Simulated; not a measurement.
# Timings for LaAu2: PBE and r²SCAN

The system is a crystal of composition LaAu2. A run at the r²SCAN level (6 atoms, 8×8×8 k mesh) took 2.2 min, on 2 threads of an Arm Neoverse N1. Every run below took under five minutes.

Cell: 6 atoms, space group Imma, edges of 4.730, 6.038 and 6.038 Å, angles of 75.7°, 66.9° and 66.9°, 24.18 Å³ per atom. Single points with forces, stress, Bader charges and fields on a grid, computed with an electronic-structure code. Settings: plane waves to 500 eV with PAW; an 8×8×8 k mesh; no spin polarisation. Each run used 2 threads of an Arm Neoverse N1.

| Method | Gap (eV) | Pressure (GPa) | Largest force (eV/Å) | Wall time |
| --- | --- | --- | --- | --- |
| PBE | none | 1.6 | 0.028 | 95 s |
| r²SCAN | none | 0.1 | 0.017 | 2.2 min |

No ratio is drawn from the two times, since the runs differ in settings.

The r²SCAN run was launched with `dft run input.yaml --threads 2 --pin off --max-ram 4096MiB --backend cpu --events-out ev --progress --plain --runs-dir out`.

Times are wall-clock times, each measured once on a host shared with other jobs, which makes it rough. The program was a development build of December 2026, and later builds may differ in speed. Results belong to these settings; their convergence is not shown here.
